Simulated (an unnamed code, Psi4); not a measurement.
Timings for HfHSeCl3: PBE, CCSD(T) and more

HfHSeCl3 (SMILES [Cl][Hf]([Cl])([Cl])[SeH]) has 6 atoms, and is taken here as neutral and with spin multiplicity 1. A run at the CCSD(T)/def2-TZVPP level (244 basis functions) took 5.1 min in the unnamed code, on 4 threads of an Arm Neoverse V2.

Neighbour distances: Hf–Se 2.55 Å, Hf–Cl 2.32 Å, Se–H 1.48 Å. Single points, run with the unnamed code. Settings: core potential. Each one ran with 4 threads of an Arm Neoverse V2.

Method     Basis                       Energy (hartree)  Correlation energy (hartree)  HOMO–LUMO gap (eV)  Dipole (D)  Wall time  Notes
LDA        def2-TZVPP (244 functions)  −3823.12646       –                             3.46                –           1.5 s
revPBE-D4  def2-TZVPP (244 functions)  −3830.72950       –                             3.55                –           2.5 s
B97M-V     def2-TZVPP (244 functions)  −3830.33845       –                             4.05                –           12 s
r²SCAN-D4  def2-TZVPP (244 functions)  −3831.04994       –                             3.98                0.50        7.5 s      also forces
BHLYP-D4   def2-TZVPP (244 functions)  −3831.01785       –                             7.39                –           5.5 s
HSE06-D4   def2-TZVPP (244 functions)  −3830.35575       –                             4.68                –           5.5 s
PBE0-D4    def2-TZVPP (244 functions)  −3830.37696       –                             5.45                –           5.5 s
PBE-QIDH   def2-TZVPP (244 functions)  −3829.72689       –                             –                   –           8.0 s      24 frozen orbitals
MP2        def2-QZVPP (410 functions)  −3828.41128       −1.56535                      –                   –           18 s       24 frozen orbitals
RPA@PBE    def2-TZVPP (244 functions)  −3828.47532       −1.79792                      –                   –           7.5 s      24 frozen orbitals
CCSD(T)    def2-TZVPP (244 functions)  −3828.00951       −1.24947                      –                   –           5.1 min    24 frozen orbitals

On like hardware and at like settings, PBE-QIDH/def2-TZVPP took about 5.3 times as long as LDA/def2-TZVPP, RPA@PBE/def2-TZVPP about 5.0 times and CCSD(T)/def2-TZVPP about 200 times. No ratio to LDA/def2-TZVPP is drawn for r²SCAN-D4/def2-TZVPP or MP2/def2-QZVPP, since the runs differ in settings.

Neighbour distances: Hf–Se 2.55 Å, Hf–Cl 2.32 Å, Se–H 1.48 Å. Single points, computed with Psi4 1.11. Settings: density fitting; core potential.

Method     Basis                       Energy (hartree)  Correlation energy (hartree)  HOMO–LUMO gap (eV)  Dipole (D)  Notes
PBE-D4     def2-TZVPP (244 functions)  −3830.22322       –                             3.52                0.49
r²SCAN-D4  def2-TZVPP (244 functions)  −3831.04947       –                             3.97                0.50
ωB97M-V    def2-TZVPP (244 functions)  −3830.84004       –                             9.61                0.39
MP2        def2-QZVPP (410 functions)  −3828.41072       −1.56491                      –                   –           24 frozen orbitals; density fitting for correlation

No ratio to PBE-D4/def2-TZVPP is drawn for r²SCAN-D4/def2-TZVPP, ωB97M-V/def2-TZVPP or MP2/def2-QZVPP, since the runs differ in hardware or settings.

The CCSD(T)/def2-TZVPP run was launched with:
    dft run in.yaml --threads 4 --pin off --events-out ev --progress --plain --max-ram 10444MiB

Each time is the wall time of a single run on a shared host, where other jobs can slow it. The times of the unnamed code are those of a development build of December 2026. Unless noted, its times include a search for a lower state from other starts. Results belong to these settings; their convergence is not shown here.
